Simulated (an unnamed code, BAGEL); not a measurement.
Timings for C3H4O2: HF and r²SCAN

C3H4O2 (SMILES O=CC1CO1) has 9 atoms, and is taken here as neutral and with spin multiplicity 3, which need not be its ground state. A run at the r²SCAN-D4/def2-SVP level (90 basis functions) took 1.7 s in the unnamed code, on 4 threads of an Arm Neoverse V1. Every run below took under ten seconds.

Neighbour distances: C–O 1.20 to 1.40 Å, C–C 1.48 to 1.49 Å, C–H 1.08 to 1.11 Å. Single point, run with the unnamed code. Settings: def2-SVP (90 functions); unrestricted; no search from other starts. r²SCAN-D4 took 1.7 s on 4 threads of an Arm Neoverse V1. Result: energy −266.63555 hartree.

Another geometry was used too. Neighbour distances: C–O 1.20 to 1.42 Å, C–C 1.47 to 1.48 Å, C–H 1.09 to 1.11 Å. Single point, run with BAGEL 1.2.2. Settings: def2-SVP (90 functions); restricted open-shell; density fitting with qzvpp-jkfit. HF took 3.9 s on 1 thread of an Arm Neoverse V2. Result: energy −265.26935 hartree, dipole 1.85 D.

The r²SCAN-D4 run was launched with:
    dft run input.yaml --threads 4 --pin off --max-ram 8700MiB --events-out events.jsonl --progress --plain --runs-dir runs

Times are wall-clock times, each measured once on a shared host, where other jobs can slow it. The unnamed code was a development build of December 2026, and later builds may differ in speed. Results belong to these settings; their convergence is not shown here.
